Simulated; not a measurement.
# What r²SCAN and CCSD(T) cost for C5H4N2

C5H4N2 (SMILES C#Cn1cccn1) has 11 atoms, and is taken here as neutral and with spin multiplicity 1. A run at the CCSD(T)/def2-SVP level (118 basis functions) needed 35 s, on 2 threads of an Intel Xeon at 2.5 GHz (Skylake/Cascade Lake). Every run below took under a minute.

Neighbour distances: N–N 1.37 Å, C–N 1.33 to 1.38 Å, C–C 1.22 to 1.43 Å, C–H 1.08 to 1.10 Å. Single points, run with an electronic-structure code. Each one ran with 2 threads of an Intel Xeon at 2.5 GHz (Skylake/Cascade Lake).

| Method | Basis | Energy (hartree) | Correlation energy (hartree) | Wall time | Notes |
| --- | --- | --- | --- | --- | --- |
| MP2 | def2-TZVPP (273 functions) | −301.72818 | −1.17555 | 24 s | 7 frozen orbitals |
| CCSD(T) | def2-SVP (118 functions) | −301.25727 | −1.04116 | 35 s | 7 frozen orbitals |

No ratio is drawn from the two times, since the runs differ in settings.

Another geometry was used too. Neighbour distances: N–N 1.34 Å, C–N 1.31 to 1.36 Å, C–C 1.20 to 1.41 Å, C–H 1.05 to 1.07 Å. Single point, run with an electronic-structure code. Settings: def2-SVP (118 functions); no search from other starts. r²SCAN-D4 took 3.6 s on 2 threads of an Intel Xeon at 2.5 GHz (Skylake/Cascade Lake). Result: energy −301.92961 hartree, HOMO–LUMO gap 5.02 eV.

The CCSD(T)/def2-SVP run was launched with `dft run input.yaml --threads 2 --pin off --max-ram 5220MiB --events-out events.jsonl --progress --plain --runs-dir runs`.

Each time is the wall time of a single run on a host shared with other jobs, which makes it rough. The times of the program are those of a development build of December 2026. Unless noted, its times include a search for a lower state from other starts. The results hold for the settings shown, and need not be converged.
